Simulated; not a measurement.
# CH6GeOSi: results and run times by method

CH6GeOSi (SMILES [CH2]1O[SiH2][GeH2]1) has 10 atoms, and is taken here as neutral and with spin multiplicity 3, which need not be its ground state. A run at the HSE06-D3(BJ)/cc-pVTZ level (221 basis functions) finished in 23 s, on 4 threads of an Arm Neoverse V1. Every run below took under a minute.

Neighbour distances include: Ge–Si 2.37 Å, Ge–C 2.01 Å, Si–O 1.67 Å, C–O 1.44 Å. Single point with forces, computed with an electronic-structure code. Settings: cc-pVTZ (221 functions); unrestricted. HSE06-D3(BJ) took 23 s on 4 threads of an Arm Neoverse V1. Result: energy −2482.80227 hartree, dipole 1.46 D.

Another geometry was used too. Neighbour distances include: Ge–Si 2.36 Å, Ge–C 1.92 Å, Si–O 1.56 Å, C–O 1.53 Å. The geometry need not be a minimum. Single point with forces, run with an electronic-structure code. Settings: def2-mTZVPP (136 functions); restricted open-shell. B3LYP-D3(BJ) took 13 s on 4 threads of an Arm Neoverse V1. Result: energy −2483.33692 hartree, dipole 1.81 D.

The HSE06-D3(BJ)/cc-pVTZ run was launched with `dft run in.yaml --threads 4 --pin off --events-out ev --progress --plain --max-ram 10444MiB`.

Each time is the wall time of a single run on a host shared with other jobs, which makes it rough. The times of the program are those of a development build of December 2026. Unless noted, its times include a search for a lower state from other starts. The results hold for the settings shown, and need not be converged.
